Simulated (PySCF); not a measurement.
# C3GdN3 at 2 levels of theory: results, times and hardware

C3GdN3 has 7 atoms, and is taken here with a charge of −1 and with spin multiplicity 1. A run at the B3LYP level (115 basis functions) finished in 6.6 s in PySCF, on 2 threads of an Arm Neoverse V1, building on an earlier run. Every run below took under a minute.

Neighbour distances: Gd–N 2.45 Å, C–N 1.18 Å. Single points with forces, computed with PySCF 2.14.0. Settings: Gd lcecp-0-SVP with ECP54, N def2-SVP, C def2-SVP (115 functions); density fitting; 8 f electrons in the core, outside the multiplicity; started from an earlier run. Each run used 2 threads of an Arm Neoverse V1.
- TPSS: 9.9 s; energy −308.42041 hartree, HOMO–LUMO gap 4.17 eV
- B3LYP: 6.6 s; energy −308.38694 hartree, HOMO–LUMO gap 5.49 eV

No ratio is drawn from the two times, because of a start from an earlier run.

The B3LYP run was launched with `OMP_NUM_THREADS=2 python run.py`.

Each time is the wall time of a single run on a shared host, where other jobs can slow it. The results hold for the settings shown, and need not be converged.
